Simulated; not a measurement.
What PBE and HSE06 cost for TlSb

The system is a slab of composition TlSb. A run at the HSE06 level (2 atoms, 6×6×1 k mesh) finished in 50 s, on one NVIDIA H100 GPU and 2 threads of an AMD EPYC 7R13 (Zen 3). Every run below took under five minutes.

Cell: 2 atoms, edges of 4.726, 4.726 and 24.600 Å, angles of 90°, 90° and 120°. Single points with forces, stress and bands on a path, run with an electronic-structure code. Settings: a 6×6×1 k mesh; no spin polarisation.

Method  Basis        Gap (eV)  Largest force (eV/Å)  Wall time  Hardware                                            Notes
PBE     PAW, 420 eV  0.04      0.115                 6.0 s      2 threads, AMD EPYC 7R13 (Zen 3)
r²SCAN  PAW, 500 eV  0.22      0.002                 9.1 s      2 threads, AMD EPYC 7R13 (Zen 3)
HSE06   PAW, 420 eV  0.45      0.049                 50 s       1 × NVIDIA H100 + 2 threads, AMD EPYC 7R13 (Zen 3)  also fields on a grid
PBE0    PAW, 420 eV  0.97      0.058                 60 s       1 × NVIDIA H100 + 2 threads, AMD EPYC 7R13 (Zen 3)

No ratio to PBE is drawn for r²SCAN, HSE06 or PBE0, since the runs differ in hardware or settings. The gap is 0.41 eV wider with HSE06 than with PBE.

Another structure of this composition, at the start: 2 atoms, edges of 4.803, 4.803 and 24.600 Å, angles of 90°, 90° and 120°. Relaxations of the atoms and part of the cell, run with an electronic-structure code. Settings: a 6×6×1 k mesh; no spin polarisation. Hardware for each run: one NVIDIA H100 GPU and 2 threads of an AMD EPYC 7R13 (Zen 3).

Method  Basis        Gap (eV)  Wall time
LDA     PAW, 420 eV  none      36 s
r²SCAN  PAW, 500 eV  0.22      23 s

No cost ratio is given, since the runs differ in settings.

Starting cell: 2 atoms, edges of 4.726, 4.726 and 24.600 Å, angles of 90°, 90° and 120°. Relaxation of the atoms and part of the cell, computed with an electronic-structure code. Further output: fields on a grid. Settings: plane waves to 420 eV with PAW; a 6×6×1 k mesh; no spin polarisation. HSE06 took 2.5 min on one NVIDIA H100 GPU and 2 threads of an AMD EPYC 7R13 (Zen 3). Result: gap 0.44 eV.

The r²SCAN (single point) run was launched with:
    dft run input.yaml --threads 2 --pin off --max-ram 20275MiB --backend cpu --events-out ev --progress --plain --runs-dir out

Times are wall-clock times, each measured once on a shared host, where other jobs can slow it. Other jobs may have used the GPU too. The times of the program are those of a development build of December 2026. Gaps lie between the cell's highest filled and lowest empty level on the k mesh. Results belong to these settings; their convergence is not shown here.
